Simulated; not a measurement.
# Timings for C2H4AlI: HF and r²SCAN

C2H4AlI (SMILES C[CH-][Al+][I]) has 8 atoms, and is taken here as neutral and with spin multiplicity 3, which need not be its ground state. A run at the r²SCAN-D4/def2-SVP level (92 basis functions) finished in 12 s, on 1 thread of an AMD EPYC (Zen 3).

Neighbour distances: Al–I 2.59 Å, Al–C 1.98 Å, C–C 1.49 Å, C–H 1.09 to 1.10 Å. Single points, computed with an electronic-structure code. Settings: unrestricted. Each run used 1 thread of an AMD EPYC (Zen 3).
- r²SCAN-D4 (def2-SVP, 92 functions; no search from other starts; core potential): 12 s; energy −618.61693 hartree
- HF (STO-3G, 50 functions): 2.8 s; energy −7166.82248 hartree

No cost ratio is given, since the runs differ in settings.

The r²SCAN-D4/def2-SVP run was launched with `dft run input.yaml --threads 1 --pin off --max-ram 2610MiB --events-out events.jsonl --progress --plain --runs-dir runs`.

Each time is the wall time of a single run on a shared host, where other jobs can slow it. The times of the program are those of a development build of December 2026. Unless noted, its times include a search for a lower state from other starts. The results hold for the settings shown, and need not be converged.
